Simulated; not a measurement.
# CH3BS: results and run times by method

CH3BS has 6 atoms, and is taken here as neutral and with spin multiplicity 1. A run at the CCSD(T)/def2-TZVPP level (146 basis functions) needed 3.5 s, on 2 threads of an AMD EPYC 9B45 (Zen 5). Every run below took under ten seconds.

Neighbour distances: B–S 1.73 Å, B–C 1.38 Å, S–H 1.35 Å, C–H 1.09 Å. Single points, run with an electronic-structure code. Settings: def2-TZVPP (146 functions). Hardware for each run: 2 threads of an AMD EPYC 9B45 (Zen 5).

| Method | Energy (hartree) | Correlation energy (hartree) | HOMO–LUMO gap (eV) | Wall time | Notes |
| --- | --- | --- | --- | --- | --- |
| PBE-D4 | −462.69448 | – | – | 0.45 s |  |
| r²SCAN-D4 | −462.88978 | – | – | 0.85 s |  |
| B3LYP-D4 | −462.99179 | – | – | 0.60 s |  |
| PBE0-D4 | −462.73515 | – | 5.86 | 0.60 s |  |
| ωB97M-V | −462.90158 | – | – | 1.6 s |  |
| CCSD(T) | −462.32553 | −0.49000 | – | 3.5 s | 7 frozen orbitals |

With matching settings and hardware, CCSD(T) took about 2.2 times as long as ωB97M-V.

The CCSD(T) run was launched with `dft run in.yaml --threads 2 --pin off --events-out ev --progress --plain --max-ram 4352MiB`.

Each time is the wall time of a single run on a shared host, where other jobs can slow it. The times of the program are those of a development build of December 2026. Unless noted, its times include a search for a lower state from other starts. The results hold for the settings shown, and need not be converged.
